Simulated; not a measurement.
# Cd7Te7: results and run times by method

Cd7Te7 has 14 atoms, and is taken here as neutral and with spin multiplicity 1. A run at the RPA@PBE/def2-SVP level (399 basis functions) needed 13 s, on one NVIDIA H100 GPU and 2 threads of an AMD EPYC 7R13 (Zen 3), building on an earlier run. Every run below took under a minute.

Neighbour distances: Te–Te 3.06 Å, Cd–Te 2.68 to 3.14 Å, Cd–Cd 3.22 to 3.45 Å. Single points, computed with an electronic-structure code. Settings: no search from other starts. Each run used one NVIDIA H100 GPU and 2 threads of an AMD EPYC 7R13 (Zen 3).

| Method | Basis | Energy (hartree) | Correlation energy (hartree) | HOMO–LUMO gap (eV) | Wall time | Notes |
| --- | --- | --- | --- | --- | --- | --- |
| PBE-D4 | def2-SVP (399 functions) | −3050.86970 | – | 0.92 | 4.3 s | core potential; started from an earlier run |
| r²SCAN-D4 | def2-TZVP (630 functions) | −3052.35103 | – | 1.15 | 7.5 s | density fitting; core potential; started from an earlier run |
| HF | STO-3G (378 functions) | −83712.18235 | – | 5.63 | 8.6 s |  |
| PBE0-D4 | def2-SVP (399 functions) | −3050.93103 | – | 2.21 | 7.5 s | core potential; started from an earlier run |
| MP2 | def2-SVP (399 functions) | −3040.82987 | −3.51269 | – | 9.0 s | 28 frozen orbitals; core potential; started from an earlier run |
| RPA@PBE | def2-SVP (399 functions) | −3041.83351 | −4.76172 | – | 13 s | 28 frozen orbitals; core potential; started from an earlier run |

No ratio to PBE-D4/def2-SVP is drawn for the higher levels, because of different settings or a start from an earlier run.

The RPA@PBE/def2-SVP run was launched with `dft run in.yaml --threads 2 --pin off --events-out ev --progress --plain --max-ram 31744MiB --backend cuda --devices 0, --max-vram 18GiB`.

Times are wall-clock times, each measured once on a host shared with other jobs, which makes it rough. Other jobs may have used the GPU too. The times of the program are those of a development build of December 2026. The results hold for the settings shown, and need not be converged.
